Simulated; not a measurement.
# Timings for C4H7BO2: r²SCAN, CCSD(T) and more

C4H7BO2 (SMILES BC1(C=O)CCO1) has 14 atoms, and is taken here as neutral and with spin multiplicity 1. A run at the CCSD(T)/def2-SVP level (133 basis functions) needed 44 s, on 2 threads of an Arm Neoverse V2.

Neighbour distances include: C–O 1.21 to 1.44 Å, C–C 1.50 to 1.58 Å, B–C 1.54 Å, C–H 1.10 to 1.12 Å. Single points, computed with an electronic-structure code. Each run used 2 threads of an Arm Neoverse V2.

| Method | Basis | Energy (hartree) | Correlation energy (hartree) | Wall time | Notes |
| --- | --- | --- | --- | --- | --- |
| MP2 | def2-TZVPP (315 functions) | −331.21775 | −1.21756 | 14 s | 7 frozen orbitals |
| CCSD(T) | def2-SVP (133 functions) | −330.69163 | −1.07294 | 44 s | 7 frozen orbitals |

No cost ratio is given, since the runs differ in settings.

Another geometry was used too. Neighbour distances include: C–O 1.20 to 1.45 Å, C–C 1.51 to 1.55 Å, B–C 1.58 Å, C–H 1.09 to 1.11 Å. Single point, computed with an electronic-structure code. Settings: def2-SVP (133 functions); no search from other starts. r²SCAN-D4 took 3.9 s on 2 threads of an Arm Neoverse V2. Result: energy −331.40754 hartree, HOMO–LUMO gap 2.78 eV.

The CCSD(T)/def2-SVP run was launched with `dft run input.yaml --threads 2 --pin off --max-ram 5220MiB --events-out events.jsonl --progress --plain --runs-dir runs`.

Times are wall-clock times, each measured once on a host shared with other jobs, which makes it rough. The times of the program are those of a development build of December 2026. Unless noted, its times include a search for a lower state from other starts. Results belong to these settings; their convergence is not shown here.
